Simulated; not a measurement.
# The cost of calculations on AlSiNH6

AlSiNH6 (SMILES N[SiH+][AlH3-]) has 9 atoms, and is taken here as neutral and with spin multiplicity 1. A run at the r²SCAN-D4/def2-SVP level (80 basis functions) finished in 3.6 s, on 1 thread of an AMD EPYC (Zen 3).

Neighbour distances include: Al–Si 2.51 Å, Si–N 1.70 Å, Si–H 1.49 Å, Al–H 1.58 to 1.59 Å. Single points, run with an electronic-structure code. Each one ran with 1 thread of an AMD EPYC (Zen 3).

| Method | Basis | Energy (hartree) | Wall time | Notes |
| --- | --- | --- | --- | --- |
| r²SCAN-D4 | def2-SVP (80 functions) | −589.94266 | 3.6 s | no search from other starts |
| HF | STO-3G (29 functions) | −581.78840 | 0.33 s |  |

No cost ratio is given, since the runs differ in settings.

The r²SCAN-D4/def2-SVP run was launched with `dft run input.yaml --threads 1 --pin off --max-ram 2610MiB --events-out events.jsonl --progress --plain --runs-dir runs`.

Each time is the wall time of a single run on a shared host, where other jobs can slow it. The program was a development build of December 2026, and later builds may differ in speed. Unless noted, its times include a search for a lower state from other starts. Results belong to these settings; their convergence is not shown here.
